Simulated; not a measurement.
Timings for HfSn3Se8: PBE, r²SCAN and more

The system is a crystal of composition HfSn3Se8. A run at the r²SCAN level (12 atoms, 6×6×6 k mesh) took 5.7 min, on 4 threads of an Intel Xeon Platinum 8259CL (Cascade Lake). Every run below took under ten minutes.

Cell: 12 atoms, space group C2/m, edges of 8.088, 8.088 and 9.761 Å, angles of 129.9°, 129.9° and 56.9°, 30.52 Å³ per atom. Single points with forces, stress, bands on a path, DOS and populations, computed with an electronic-structure code. Settings: a 6×6×6 k mesh; no spin polarisation. Each run used 4 threads of an Intel Xeon Platinum 8259CL (Cascade Lake).

Method  Basis        Gap (eV)  Pressure (GPa)  Largest force (eV/Å)  Wall time  Notes
PBE     PAW, 420 eV  0.25      0.0             0.004                 3.5 min
PBEsol  PAW, 420 eV  0.20      −2.3            0.254                 3.7 min    also fields on a grid
r²SCAN  PAW, 500 eV  0.52      −1.6            0.282                 5.7 min    also fields on a grid

No ratio to PBE is drawn for r²SCAN, since the runs differ in settings.

The r²SCAN run was launched with:
    dft run input.yaml --threads 4 --pin off --max-ram 8192MiB --backend cpu --events-out ev --progress --plain --runs-dir out

Times are wall-clock times, each measured once on a host shared with other jobs, which makes it rough. The times of the program are those of a development build of December 2026. Gaps are read on the k mesh, which can miss the band edges. Results belong to these settings; their convergence is not shown here.
